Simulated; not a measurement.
# Ti2Te2S2 at 2 levels of theory: results, times and hardware

The system is a slab of composition Ti2Te2S2. A run at the r²SCAN level (6 atoms, 9×9×1 k mesh) needed 31 s, on 4 threads of an Arm Neoverse V2. Every run below took under a minute.

Cell: 6 atoms, edges of 3.604, 3.604 and 24.610 Å, angles of 90°, 90° and 120°. Single points with forces, run with an electronic-structure code. Settings: a 9×9×1 k mesh; no spin polarisation.
- PBE (plane waves to 420 eV with PAW): 2.4 s on 4 threads of an AMD EPYC 9B14 (Zen 4); no gap, largest force 0.249 eV/Å
- r²SCAN (plane waves to 500 eV with PAW; also bands on a path and band characters): 31 s on 4 threads of an Arm Neoverse V2; no gap, largest force 0.116 eV/Å

No cost ratio is given, since the runs differ in hardware and settings.

The r²SCAN run was launched with `dft run input.yaml --threads 4 --pin off --max-ram 11264MiB --backend cpu --events-out ev --progress --plain --runs-dir out`.

Each time is the wall time of a single run on a host shared with other jobs, which makes it rough. The program was a development build of December 2026, and later builds may differ in speed. Results belong to these settings; their convergence is not shown here.
